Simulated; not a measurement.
# WSi47C48: results and run times by method

The system is a supercell of composition WSi47C48 with a charge of +1 per cell. A run at the HSE06 level (96 atoms, 1×1×1 shifted k mesh) took 55 s, on one NVIDIA H100 GPU and 4 threads of an AMD EPYC 7R13 (Zen 3). Every run below took under a minute.

Cell: 96 atoms, edges of 9.234, 10.663 and 10.076 Å, angles of 90°, 10.33 Å³ per atom. Single points with forces, populations and analysis of states, run with an electronic-structure code. Settings: a 1×1×1 shifted k mesh; spin-polarised; symmetry off. Each one ran with one NVIDIA H100 GPU and 4 threads of an AMD EPYC 7R13 (Zen 3).

| Method | Basis | Gap (eV) | Largest force (eV/Å) | Net moment (μB) | Wall time | Notes |
| --- | --- | --- | --- | --- | --- | --- |
| r²SCAN | PAW, 500 eV | 0.47 | 0.217 | 1.00 | 11 s |  |
| HSE06 | PAW, 420 eV | – | 0.154 | – | 55 s | also fields on a grid |

No ratio is drawn from the two times, since the runs differ in settings. At one k point in this cell, the results of HSE06 may be off.

The HSE06 run was launched with `dft run in.yaml --threads 4 --pin off --max-ram 42750MiB --runs-dir r --events-out ev --progress --plain --backend cuda --devices 0, --max-vram 37GiB`.

Times are wall-clock times, each measured once on a shared host, where other jobs can slow it. Other jobs may have used the GPU too. The times of the program are those of a development build of December 2026. With spin, its times can include a search for a lower state. Gaps lie between the cell's highest filled and lowest empty level on the k mesh. The results hold for the settings shown, and need not be converged.
